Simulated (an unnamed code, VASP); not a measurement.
What r²SCAN cost for Gd2GeBr2

The system is a slab of composition Gd2GeBr2. A run at the r²SCAN level (5 atoms, 12×12×1 k mesh) finished in 89 s in the unnamed code, on 8 threads of an Arm Neoverse N1.

Cell: 5 atoms, edges of 4.133, 4.133 and 39.560 Å, angles of 90°, 90° and 120°. Single point with forces, stress and populations, run with VASP 6.6.1. Settings: plane waves to 520 eV with PAW (Br, Gd, Ge_d); a 6×6×1 k mesh; spin-polarised; PBE-D3(BJ)+U (U = 6 eV on Gd). Result: no gap, largest force 0.094 eV/Å, net moment 14.13 μB.

Another structure of this composition: 5 atoms, edges of 4.130, 4.130 and 39.560 Å, angles of 90°, 90° and 120°. Single point with forces, stress, bands on a path, populations and fields on a grid, run with the unnamed code. Settings: plane waves to 500 eV with PAW; a 12×12×1 k mesh; spin-polarised. r²SCAN took 89 s on 8 threads of an Arm Neoverse N1. Result: gap 0.07 eV, largest force 0.018 eV/Å, net moment 14.00 μB.

The r²SCAN run was launched with:
    dft run input.yaml --threads 8 --pin off --max-ram 14336MiB --backend cpu --events-out ev --progress --plain --runs-dir out

Each time is the wall time of a single run on a host shared with other jobs, which makes it rough. The times of the unnamed code are those of a development build of December 2026. With spin, its times can include a search for a lower state. Gaps lie between the cell's highest filled and lowest empty level on the k mesh. Some runs may not have reached the lowest state. The results hold for the settings shown, and need not be converged.
